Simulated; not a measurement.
Be2I5: results and run times by method

Be2I5 has 7 atoms, and is taken here with a charge of −1 and with spin multiplicity 1. A run at the RPA@PBE/def2-TZVPD level (339 basis functions) took 27 s, on 4 threads of an Arm Neoverse V2, building on an earlier run. Every run below took under a minute.

Neighbour distances: Be–I 2.31 to 2.52 Å. Single points, computed with an electronic-structure code. Settings: def2-TZVPD (339 functions); no search from other starts; core potential; started from an earlier run. Hardware for each run: 4 threads of an Arm Neoverse V2.

Method     Energy (hartree)  Correlation energy (hartree)  HOMO–LUMO gap (eV)  Wall time  Notes
PBE-D4     −1518.36199       –                             4.46                8.0 s      also forces
r²SCAN-D4  −1519.04209       –                             5.17                15 s
B3LYP-D4   −1518.97667       –                             5.55                15 s
PBE0-D4    −1518.50927       –                             5.98                16 s
PBE-QIDH   −1517.75200       –                             –                   28 s       20 frozen orbitals
MP2        −1515.66601       −2.67325                      –                   19 s       20 frozen orbitals
RPA@PBE    −1516.28790       −3.35760                      –                   27 s       20 frozen orbitals

No ratio to PBE-D4 is drawn for the higher levels, since the runs differ in settings.

The RPA@PBE run was launched with:
    dft run in.yaml --threads 4 --pin off --events-out ev --progress --plain --max-ram 4787MiB

Each time is the wall time of a single run on a shared host, where other jobs can slow it. The times of the program are those of a development build of December 2026. The results hold for the settings shown, and need not be converged.
